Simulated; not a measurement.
# AlGeSiNH: results and run times by method

AlGeSiNH (SMILES [Si][N]1[AlH][Ge]1) has 5 atoms, and is taken here as neutral and with spin multiplicity 2. A run at the r²SCAN-D4/def2-SVP level (87 basis functions) needed 8.1 s, on 1 thread of an AMD EPYC 7R43 (Zen 3). Every run below took under ten seconds.

Neighbour distances include: Al–Ge 2.35 Å, Ge–N 2.08 Å, Si–N 1.63 Å, Al–N 1.89 Å. Single points, run with an electronic-structure code. Settings: unrestricted. Each run used 1 thread of an AMD EPYC 7R43 (Zen 3).
- r²SCAN-D4 (def2-SVP, 87 functions; no search from other starts): 8.1 s; energy −2663.68827 hartree
- HF (STO-3G, 42 functions): 3.3 s; energy −2630.59569 hartree

No cost ratio is given, since the runs differ in settings. ⟨S²⟩ of the unrestricted determinant reaches 1.17, against 0.75 for a pure spin state.

The r²SCAN-D4/def2-SVP run was launched with `dft run input.yaml --threads 1 --pin off --max-ram 2610MiB --events-out events.jsonl --progress --plain --runs-dir runs`.

Times are wall-clock times, each measured once on a shared host, where other jobs can slow it. The program was a development build of December 2026, and later builds may differ in speed. Unless noted, its times include a search for a lower state from other starts. The results hold for the settings shown, and need not be converged.
